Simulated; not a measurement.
# How long does PBE0 take for BAs2?

BAs2 has 3 atoms, and is taken here with a charge of −1 and with spin multiplicity 1. A run at the PBE0-D4/def2-TZVPD level (145 basis functions) took 1.8 s, on 4 threads of an Arm Neoverse V1.

Neighbour distances: As–As 2.92 Å, B–As 1.85 Å. Single points, run with an electronic-structure code. Settings: def2-TZVPD (145 functions). Each one ran with 4 threads of an Arm Neoverse V1.

| Method | Energy (hartree) | HOMO–LUMO gap (eV) | Wall time | Notes |
| --- | --- | --- | --- | --- |
| PBE-D4 | −4495.89321 | 0.52 | 1.4 s | no search from other starts; started from an earlier run |
| r²SCAN-D4 | −4496.55883 | 0.73 | 3.0 s | no search from other starts; started from an earlier run |
| PBE0-D4 | −4496.01531 | 2.07 | 1.8 s |  |

No ratio to PBE-D4 is drawn for r²SCAN-D4 or PBE0-D4, because of different settings or a start from an earlier run. The highest filled level lies above zero in at least one run, where the extra charge is then held only by the finite basis.

The PBE0-D4 run was launched with `dft run in.yaml --threads 4 --pin off --events-out ev --progress --plain --max-ram 3916MiB`.

Times are wall-clock times, each measured once on a host shared with other jobs, which makes it rough. The times of the program are those of a development build of December 2026. Unless noted, its times include a search for a lower state from other starts. Results belong to these settings; their convergence is not shown here.
